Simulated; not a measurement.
# InGeAsH6: results and run times by method

InGeAsH6 (SMILES [GeH3][InH][AsH2]) has 9 atoms, and is taken here as neutral and with spin multiplicity 1. A run at the CCSD(T)/def2-SVP level (120 basis functions) needed 14 s, on 2 threads of an Intel Xeon 6975P-C (Granite Rapids). Every run below took under a minute.

Neighbour distances include: In–As 2.64 Å, In–Ge 2.64 Å, In–H 1.75 Å, As–H 1.53 Å. Single points, computed with an electronic-structure code. Settings: core potential. Hardware for each run: 2 threads of an Intel Xeon 6975P-C (Granite Rapids).
- PBE0 (def2-TZVPD, 218 functions; also forces): 9.0 s; energy −4506.08657 hartree, HOMO–LUMO gap 4.71 eV, dipole 0.42 D
- MP2 (def2-TZVPP, 230 functions; 22 frozen orbitals): 6.6 s; energy −4503.10434 hartree, correlation energy −0.82872 hartree
- CCSD(T) (def2-SVP, 120 functions; 22 frozen orbitals): 14 s; energy −4502.34335 hartree, correlation energy −0.61877 hartree

No ratio to PBE0/def2-TZVPD is drawn for MP2/def2-TZVPP or CCSD(T)/def2-SVP, since the runs differ in settings.

Another geometry was used too. Neighbour distances include: In–As 2.63 Å, In–Ge 2.65 Å, In–H 1.80 Å, As–H 1.51 to 1.52 Å. Single point, computed with an electronic-structure code. Settings: def2-SVP (120 functions); no search from other starts; core potential. r²SCAN-D4 took 1.2 s on 2 threads of an Intel Xeon 6975P-C (Granite Rapids). Result: energy −4506.12950 hartree, HOMO–LUMO gap 3.76 eV.

The CCSD(T)/def2-SVP run was launched with `dft run input.yaml --threads 2 --pin off --max-ram 4350MiB --events-out events.jsonl --progress --plain --runs-dir runs`.

Times are wall-clock times, each measured once on a host shared with other jobs, which makes it rough. The times of the program are those of a development build of December 2026. Unless noted, its times include a search for a lower state from other starts. Results belong to these settings; their convergence is not shown here.
